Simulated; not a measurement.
# How long does PBE0 take for InSn9H16?

InSn9H16 has 26 atoms, and is taken here with a charge of +1 and with spin multiplicity 1. A run at the PBE0-D4/def2-TZVP level (596 basis functions) took 8.5 s, on one NVIDIA H100 GPU and 2 threads of an AMD EPYC 7R13 (Zen 3).

Neighbour distances: Sn–Sn 2.82 to 2.83 Å, In–Sn 2.80 to 2.95 Å, Sn–H 1.74 to 1.75 Å, In–H 1.75 Å. Single points, run with an electronic-structure code. Settings: def2-TZVP (596 functions); no search from other starts; density fitting; core potential. Each run used one NVIDIA H100 GPU and 2 threads of an AMD EPYC 7R13 (Zen 3).

| Method | Energy (hartree) | HOMO–LUMO gap (eV) | Wall time | Notes |
| --- | --- | --- | --- | --- |
| PBE-D4 | −2128.30673 | 0.16 | 10 s | started from an earlier run |
| PBE0-D4 | −2128.40049 | 1.34 | 8.5 s |  |
| r²SCANh-D4 | −2129.00559 | 0.69 | 9.5 s | started from an earlier run |

No ratio to PBE-D4 is drawn for PBE0-D4 or r²SCANh-D4, because of different settings or a start from an earlier run.

The PBE0-D4 run was launched with `dft run in.yaml --threads 2 --pin off --events-out ev --progress --plain --max-ram 32768MiB --backend cuda --devices 0, --max-vram 18GiB`.

Each time is the wall time of a single run on a shared host, where other jobs can slow it. Other jobs may have used the GPU too. The times of the program are those of a development build of December 2026. The results hold for the settings shown, and need not be converged.
